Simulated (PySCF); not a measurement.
# Timings for C3H7GaN2: ωB97X-D and PBE0

C3H7GaN2 (SMILES C=[N][GaH2-][N+]#CC) has 13 atoms, and is taken here as neutral and with spin multiplicity 1. An NMR calculation at the PBE0/pcSseg-1 level (161 basis functions) took 16 s in PySCF, on 1 thread of an Arm Neoverse V1. Every run below took under five minutes.

Neighbour distances include: Ga–N 1.88 to 2.16 Å, C–N 1.15 to 1.25 Å, C–C 1.45 Å, Ga–H 1.57 Å. NMR calculations, computed with PySCF 2.14.0 (with in-house routines). Settings: density fitting. Each one ran with 1 thread of an Arm Neoverse V1.

| Method | Basis | Mean C shielding (ppm) | Mean H shielding (ppm) | HOMO–LUMO gap (eV) | Wall time | Notes |
| --- | --- | --- | --- | --- | --- | --- |
| PBE0 | pcSseg-1 (161 functions) | 84.2 | 26.38 | 6.13 | 16 s | continuum solvent, water |
| ωB97X-D | pcSseg-2 (341 functions) | 87.9 | 26.58 | 8.84 | 78 s |  |

No ratio is drawn from the two times, since the runs differ in settings.

Each time is the wall time of a single run on a host shared with other jobs, which makes it rough. Results belong to these settings; their convergence is not shown here.
